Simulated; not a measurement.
# The cost of calculations on C14H31ClSi

C14H31ClSi has 47 atoms, and is taken here with a charge of +1 and with spin multiplicity 2. A run at the PBE0-D4/def2-TZVP level (694 basis functions) needed 23 s, on one NVIDIA H100 GPU and 2 threads of an AMD EPYC 7R13 (Zen 3). Every run below took under a minute.

Neighbour distances: Si–Cl 2.11 Å, Si–C 1.88 to 1.89 Å, C–C 1.53 to 1.54 Å, C–H 1.11 to 1.12 Å. Single points, computed with an electronic-structure code. Settings: def2-TZVP (694 functions); unrestricted; no search from other starts; density fitting. Hardware for each run: one NVIDIA H100 GPU and 2 threads of an AMD EPYC 7R13 (Zen 3).
- PBE-D4 (started from an earlier run): 17 s; energy −1300.76484 hartree
- PBE0-D4: 23 s; energy −1300.90956 hartree
- r²SCANh-D4 (started from an earlier run): 18 s; energy −1301.42838 hartree

No ratio to PBE-D4 is drawn for PBE0-D4 or r²SCANh-D4, because of different settings or a start from an earlier run.

The PBE0-D4 run was launched with `dft run in.yaml --threads 2 --pin off --events-out ev --progress --plain --max-ram 32768MiB --backend cuda --devices 0, --max-vram 18GiB`.

Each time is the wall time of a single run on a shared host, where other jobs can slow it. Other jobs may have used the GPU too. The program was a development build of December 2026, and later builds may differ in speed. The results hold for the settings shown, and need not be converged.
